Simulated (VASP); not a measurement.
# Timings for SrMg2Sn2: PBE and HSE06

The system is a periodic cell of composition SrMg2Sn2. A run at the HSE06 level (5 atoms, 3×3×3 k mesh) needed 18 min in VASP, with 1 MPI rank on an Intel Xeon.

Cell: 5 atoms, edges of 4.130, 4.130 and 9.072 Å, angles of 103.2°, 103.2° and 60°, 25.86 Å³ per atom. Single points with forces and stress, run with VASP 6.6.1. Settings: no spin polarisation.

| Method | Basis | k mesh | Gap (eV) | Pressure (GPa) | Largest force (eV/Å) | Wall time | Hardware |
| --- | --- | --- | --- | --- | --- | --- | --- |
| PBE | PAW (Mg, Sn_d, Sr_sv), 600 eV | 5×5×5 | none | 10.6 | 0.948 | 72 s | 1 MPI rank, AMD EPYC (Zen 5) |
| HSE06 | PAW (Mg, Sn_d, Sr_sv), 520 eV | 3×3×3 | none | 9.9 | 1.312 | 18 min | 1 MPI rank, Intel Xeon |

No ratio is drawn from the two times, since the runs differ in hardware and settings. The forces show that the atoms are well away from equilibrium. The time of HSE06 includes a first step with PBE, which took 12 s.

Each step of the HSE06 run was launched with `mpirun -np 1 vasp_std > vasp.out`.

Times are wall-clock times, each measured once on a host shared with other jobs, which makes it rough. The 3×3×3 mesh is coarse, and a denser one would cost more. Results belong to these settings; their convergence is not shown here.
